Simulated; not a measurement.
# How long does CCSD(T) take for CH2F2Si?

CH2F2Si has 6 atoms, and is taken here as neutral and with spin multiplicity 1. A run at the CCSD(T)/def2-TZVPP level (163 basis functions) took 42 s, on 2 threads of an Arm Neoverse V2.

Neighbour distances: Si–F 1.60 Å, Si–C 1.66 Å, F–H 0.92 Å, C–H 1.08 Å. No bond of normal length joins CHFSi and HF, which come within 2.47 Å. Single points, run with an electronic-structure code. Settings: def2-TZVPP (163 functions). Each run used 2 threads of an Arm Neoverse V2.

| Method | Energy (hartree) | Correlation energy (hartree) | HOMO–LUMO gap (eV) | Wall time | Notes |
| --- | --- | --- | --- | --- | --- |
| PBE-D4 | −528.11909 | – | – | 1.4 s |  |
| r²SCAN-D4 | −528.36654 | – | – | 3.2 s |  |
| B3LYP-D4 | −528.52857 | – | – | 2.0 s |  |
| PBE0-D4 | −528.13456 | – | 3.24 | 2.1 s |  |
| ωB97M-V | −528.41084 | – | – | 7.0 s |  |
| CCSD(T) | −527.68135 | −0.84528 | – | 42 s | 8 frozen orbitals |

At the same numerical settings on the same kind of machine, r²SCAN-D4 took about 2.2 times as long as PBE-D4, ωB97M-V about 4.8 times and CCSD(T) about 29 times.

The CCSD(T) run was launched with `dft run in.yaml --threads 2 --pin off --events-out ev --progress --plain --max-ram 4352MiB`.

Times are wall-clock times, each measured once on a host shared with other jobs, which makes it rough. The times of the program are those of a development build of December 2026. Unless noted, its times include a search for a lower state from other starts. The results hold for the settings shown, and need not be converged.
